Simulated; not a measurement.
Timings for C3H10NO: r²SCAN, CCSD(T) and more

C3H10NO (SMILES CCOC[NH3+]) has 15 atoms, and is taken here with a charge of +1 and with spin multiplicity 1. A run at the CCSD(T)/def2-SVP level (120 basis functions) took 60 s, on 2 threads of an AMD EPYC (Zen 3). Every run below took under five minutes.

Neighbour distances include: C–O 1.36 to 1.45 Å, C–N 1.51 Å, C–C 1.50 Å, N–H 1.03 Å. Single points, run with an electronic-structure code. Each run used 2 threads of an AMD EPYC (Zen 3).

Method   Basis                       Energy (hartree)  Correlation energy (hartree)  Wall time  Notes
MP2      def2-TZVPP (295 functions)  −249.57563        −0.96956                      29 s       5 frozen orbitals
CCSD(T)  def2-SVP (120 functions)    −249.18668        −0.86600                      60 s       5 frozen orbitals

No ratio is drawn from the two times, since the runs differ in settings.

Another geometry was used too. Neighbour distances include: C–O 1.35 to 1.44 Å, C–N 1.56 Å, C–C 1.52 Å, N–H 1.03 Å. Single point, computed with an electronic-structure code. Settings: def2-SVP (120 functions); no search from other starts. r²SCAN-D4 took 6.0 s on 2 threads of an AMD EPYC (Zen 3). Result: energy −249.72174 hartree.

The CCSD(T)/def2-SVP run was launched with:
    dft run input.yaml --threads 2 --pin off --max-ram 4350MiB --events-out events.jsonl --progress --plain --runs-dir runs

Each time is the wall time of a single run on a shared host, where other jobs can slow it. The times of the program are those of a development build of December 2026. Unless noted, its times include a search for a lower state from other starts. Results belong to these settings; their convergence is not shown here.
